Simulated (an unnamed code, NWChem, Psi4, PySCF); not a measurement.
# PH3O: results and run times by method

PH3O (SMILES O=[PH3]) has 5 atoms, and is taken here as neutral and with spin multiplicity 1.

Neighbour distances: P–O 1.45 Å, P–H 1.39 Å. Single points, computed with the unnamed code. Settings: STO-3G (17 functions). Hardware for each run: 1 thread of an Arm Neoverse V1.

| Method | Energy (hartree) | Correlation energy (hartree) | Wall time | Notes |
| --- | --- | --- | --- | --- |
| BLYP | −413.25212 | – | 0.93 s |  |
| PBE | −413.06514 | – | 0.93 s |  |
| r²SCAN | −413.27700 | – | 2.2 s |  |
| HF | −412.33146 | – | 0.10 s |  |
| B3LYP | −413.31399 | – | 0.99 s |  |
| HSE06 | −413.10783 | – | 1.1 s |  |
| ωB97M-V | −413.33263 | – | 15 s |  |
| B2PLYP | −413.04680 | – | 1.2 s | 6 frozen orbitals |
| MP2 | −412.41807 | −0.08661 | 0.10 s | 6 frozen orbitals |
| RPA@PBE | −412.50252 | −0.20063 | 1.4 s | 6 frozen orbitals |
| CCSD(T) | −412.44670 | −0.11524 | 0.14 s | 6 frozen orbitals |
| CCSDT | −412.44757 | −0.11611 | 0.23 s | 6 frozen orbitals |
| CCSDT(Q) | −412.44751 | −0.11605 | 0.24 s | 6 frozen orbitals |
| CCSDTQ | −412.44738 | −0.11592 | 2.8 s | 6 frozen orbitals |
| full CI | −412.44721 | – | 0.67 s | 6 frozen orbitals |

On like hardware and at like settings, ωB97M-V took about 6.8 times as long as r²SCAN, and RPA@PBE about 0.61 times. A ratio under one can come from fewer iterations or a quieter host. No ratio to r²SCAN is drawn for some of the others, because of different settings or a very short run. CCSDTQ lies 0.68 millihartree below CCSD(T).

Another geometry was used too. Neighbour distances: P–O 1.49 Å, P–H 1.42 Å. Single points, run with PySCF 2.14.0. Each run used 1 thread of an Arm Neoverse V2.

| Method | Basis | Energy (hartree) | Correlation energy (hartree) | HOMO–LUMO gap (eV) | Notes |
| --- | --- | --- | --- | --- | --- |
| MP2 | 6-311+G** (72 functions) | −417.70214 | −0.34400 | – | 6 frozen orbitals; density fitting with cc-pvdz-jkfit; Cartesian functions |
| G₀W₀@B3LYP | ANO-RCC-MB (17 functions) | – | – | 15.89 | sfX2C |

The GW gap is that between quasiparticle levels.

Neighbour distances: P–O 1.45 Å, P–H 1.39 Å. Single points, run with Psi4 1.11.

| Method | Basis | Energy (hartree) | Correlation energy (hartree) | HOMO–LUMO gap (eV) | Dipole (D) | Hardware | Notes |
| --- | --- | --- | --- | --- | --- | --- | --- |
| PBE | def2-SVP (47 functions) | −417.93747 | – | 6.55 | 3.32 | 1 thread, AMD EPYC 7B13 (Zen 3) | also forces |
| HF | def2-TZVPP (115 functions) | −417.39769 | – | 15.59 | 4.14 | 1 thread, Intel Xeon 6975P-C (Granite Rapids) |  |
| ωB97X-V | def2-TZVPP (115 functions) | −418.34173 | – | 13.18 | 3.73 | 1 thread, Intel Xeon 6975P-C (Granite Rapids) |  |
| DSD-PBEP86 | def2-TZVPP (115 functions) | −418.02109 | – | – | – | 1 thread, Intel Xeon 6975P-C (Granite Rapids) | 6 frozen orbitals; density fitting for correlation |
| MP2 | def2-TZVPP (115 functions) | −417.80016 | −0.40247 | – | – | 1 thread, Intel Xeon 6975P-C (Granite Rapids) | 6 frozen orbitals |
| MP3 | def2-TZVPP (115 functions) | −417.81248 | −0.41479 | – | – | 1 thread, Intel Xeon 6975P-C (Granite Rapids) | 6 frozen orbitals |
| CCSD(T) | 6-311G** (62 functions) | −418.64566 | −0.50671 | – | – | 1 thread, Intel Xeon Platinum 8375C (Ice Lake) | no frozen orbitals; DKH3; density fitting; density fitting for correlation |

The geometry is the same as just above. Single points, computed with NWChem 7.3.0. Hardware for each run: 1 thread of an Intel Xeon Platinum 8488C (Sapphire Rapids).

| Method | Basis | Energy (hartree) | Correlation energy (hartree) | HOMO–LUMO gap (eV) | Dipole (D) | Notes |
| --- | --- | --- | --- | --- | --- | --- |
| PBE | def2-SVP (47 functions) | −417.93747 | – | 6.55 | 3.32 | also forces |
| HF | def2-SVP (47 functions) | −417.15508 | – | 16.24 | 4.27 | also forces |
| PBE0 | def2-SVP (47 functions) | −417.97048 | – | 9.06 | 3.64 | also forces |
| B2PLYP | cc-pVDZ (47 functions) | −418.14313 | – | – | – | 6 frozen orbitals |
| MP2 | cc-pVDZ (47 functions) | −417.63464 | −0.31510 | – | – | 6 frozen orbitals; also forces |
| CCSD(T) | 6-311G** (62 functions) | −417.71788 | −0.36228 | – | – | 6 frozen orbitals |

The CCSD(T)/6-311G** (Psi4) run was launched with `python run.py`.

Times are wall-clock times, each measured once on a shared host, where other jobs can slow it. The times of the unnamed code are those of a development build of December 2026. Unless noted, its times include a search for a lower state from other starts. The results hold for the settings shown, and need not be converged.
